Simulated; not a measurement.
# The cost of calculations on In63GaP64

The system is a supercell of composition In63GaP64. A run at the HSE06 level (128 atoms, 1×1×1 shifted k mesh) finished in 3.1 min, on one NVIDIA H100 GPU and 4 threads of an AMD EPYC 7R13 (Zen 3), building on an earlier run.

Cell: 128 atoms, edges of 16.711 Å, angles of 60°, 25.78 Å³ per atom. Single points with forces, run with an electronic-structure code. Settings: no spin polarisation. Each one ran with one NVIDIA H100 GPU and 4 threads of an AMD EPYC 7R13 (Zen 3).

| Method | Basis | k mesh | Gap (eV) | Largest force (eV/Å) | Wall time | Notes |
| --- | --- | --- | --- | --- | --- | --- |
| PBE | PAW (an earlier set), 420 eV | 2×2×2 shifted | 1.12 | 0.018 | 64 s | started from an earlier run; also populations and analysis of states |
| r²SCAN | PAW (an earlier set), 500 eV | 2×2×2 shifted | 1.48 | 0.019 | 30 s |  |
| HSE06 | PAW (an earlier set), 420 eV | 1×1×1 shifted | – | 0.067 | 3.1 min | started from an earlier run; also populations and analysis of states |

No ratio to PBE is drawn for r²SCAN or HSE06, since the runs differ in settings. At one k point in this cell, the results of HSE06 may be off.

Times are wall-clock times, each measured once on a shared host, where other jobs can slow it. Other jobs may have used the GPU too. The times of the program are those of a development build of December 2026. Gaps lie between the cell's highest filled and lowest empty level on the k mesh. Results belong to these settings; their convergence is not shown here.
